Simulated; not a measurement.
# The cost of calculations on Sn18S17F

The system is a supercell of composition Sn18S17F with a charge of +1 per cell. A run at the r²SCAN level (36 atoms, 2×2×2 k mesh) finished in 2.4 min, on 4 threads of an Intel Xeon Platinum 8488C (Sapphire Rapids). Every run below took under five minutes.

Starting cell: 36 atoms, edges of 11.015, 12.370 and 12.370 Å, angles of 89°, 90° and 90°, 46.82 Å³ per atom. Relaxation of the atoms, run with an electronic-structure code. Further output: populations, fields on a grid and field gradients. Settings: plane waves to 420 eV with PAW; a 2×2×2 k mesh; no spin polarisation. PBE took 4.8 min on 4 threads of an Intel Xeon Platinum 8488C (Sapphire Rapids). Result: gap 1.61 eV.

Cell: 36 atoms, edges of 11.015, 12.370 and 12.370 Å, angles of 89°, 90° and 90°, 46.82 Å³ per atom. Its atoms' positions may differ from those above. Single point with forces, stress, populations and field gradients, computed with an electronic-structure code. Settings: plane waves to 500 eV with PAW; a 2×2×2 k mesh; no spin polarisation. r²SCAN took 2.4 min on 4 threads of an Intel Xeon Platinum 8488C (Sapphire Rapids). Result: gap 1.88 eV, largest force 0.384 eV/Å.

The r²SCAN run was launched with `dft run input.yaml --threads 4 --pin off --max-ram 8192MiB --backend cpu --events-out ev --progress --plain --runs-dir out`.

Times are wall-clock times, each measured once on a shared host, where other jobs can slow it. The times of the program are those of a development build of December 2026. Gaps lie between the cell's highest filled and lowest empty level on the k mesh. Results belong to these settings; their convergence is not shown here.
